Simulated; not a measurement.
# What MP2 and CCSD(T) cost for CH5FN2OW

CH5FN2OW has 11 atoms, and is taken here as neutral and with spin multiplicity 1. A run at the CCSD(T)/def2-SVP level (127 basis functions) needed 46 s, on 2 threads of an Arm Neoverse V2. Every run below took under a minute.

Neighbour distances include: W–F 1.88 Å, W–O 1.96 Å, W–N 1.74 to 1.90 Å, W–C 2.10 Å. Single points, computed with an electronic-structure code. Settings: core potential. Each run used 2 threads of an Arm Neoverse V2.

| Method | Basis | Energy (hartree) | Correlation energy (hartree) | Wall time | Notes |
| --- | --- | --- | --- | --- | --- |
| MP2 | def2-TZVPP (281 functions) | −392.11605 | −1.60547 | 8.4 s | 5 frozen orbitals |
| CCSD(T) | def2-SVP (127 functions) | −391.35457 | −1.28249 | 46 s | 5 frozen orbitals |

No cost ratio is given, since the runs differ in settings.

The CCSD(T)/def2-SVP run was launched with `dft run input.yaml --threads 2 --pin off --max-ram 6090MiB --events-out events.jsonl --progress --plain --runs-dir runs`.

Each time is the wall time of a single run on a host shared with other jobs, which makes it rough. The program was a development build of December 2026, and later builds may differ in speed. Unless noted, its times include a search for a lower state from other starts. Results belong to these settings; their convergence is not shown here.
